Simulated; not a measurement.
# Timings for CHB2Si: HF and r²SCAN

CHB2Si (SMILES [Si]=C1[B]B1) has 5 atoms, and is taken here as neutral and with spin multiplicity 2. A run at the r²SCAN-D4/def2-SVP level (65 basis functions) finished in 1.6 s, on 1 thread of an Intel Xeon 6975P-C (Granite Rapids). Every run below took under ten seconds.

Neighbour distances: Si–C 1.81 Å, B–C 1.45 to 1.57 Å, B–B 1.52 Å, B–H 1.17 Å. Single points, run with an electronic-structure code. Settings: unrestricted. Hardware for each run: 1 thread of an Intel Xeon 6975P-C (Granite Rapids).

| Method | Basis | Energy (hartree) | Wall time | Notes |
| --- | --- | --- | --- | --- |
| r²SCAN-D4 | def2-SVP (65 functions) | −377.46661 | 1.6 s | no search from other starts |
| HF | STO-3G (25 functions) | −372.09731 | 0.40 s |  |

No ratio is drawn from the two times, since the runs differ in settings. ⟨S²⟩ of the unrestricted determinant reaches 1.20, against 0.75 for a pure spin state.

The r²SCAN-D4/def2-SVP run was launched with `dft run input.yaml --threads 1 --pin off --max-ram 2610MiB --events-out events.jsonl --progress --plain --runs-dir runs`.

Times are wall-clock times, each measured once on a shared host, where other jobs can slow it. The program was a development build of December 2026, and later builds may differ in speed. Unless noted, its times include a search for a lower state from other starts. The results hold for the settings shown, and need not be converged.
